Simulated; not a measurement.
How long does HSE06 take for AuAl32P32?

The system is a supercell of composition AuAl32P32 with a charge of +1 per cell. A run at the HSE06 level (65 atoms, 1×1×1 shifted k mesh) finished in 12 s, on one NVIDIA GB200 GPU and 8 threads of an Arm Neoverse V2. Every run below took under a minute.

Cell: 65 atoms, edges of 10.940 Å, angles of 90°, 20.14 Å³ per atom. Single point with forces, populations and analysis of states, computed with an electronic-structure code. Settings: plane waves to 420 eV with PAW; a 1×1×1 shifted k mesh; no spin polarisation; symmetry off. HSE06 took 12 s on one NVIDIA GB200 GPU and 8 threads of an Arm Neoverse V2. Result: gap 2.69 eV, largest force 0.074 eV/Å.

Starting cell: 65 atoms, edges of 10.940 Å, angles of 90°, 20.14 Å³ per atom. Its atoms' positions may differ from those above. Relaxation of the atoms, computed with an electronic-structure code. Further output: populations. Settings: plane waves to 420 eV with PAW; a 1×1×1 shifted k mesh; no spin polarisation; symmetry off. PBEsol took 10 s on one NVIDIA GB200 GPU and 8 threads of an Arm Neoverse V2. Result: gap 1.82 eV.

The HSE06 run was launched with:
    dft run in.yaml --threads 8 --pin off --max-ram 118750MiB --runs-dir r --events-out ev --progress --plain --backend cuda --devices 0, --max-vram 170GiB

Each time is the wall time of a single run on a shared host, where other jobs can slow it. Other jobs may have used the GPU too. The program was a development build of December 2026, and later builds may differ in speed. Gaps lie between the cell's highest filled and lowest empty level on the k mesh. Results belong to these settings; their convergence is not shown here.
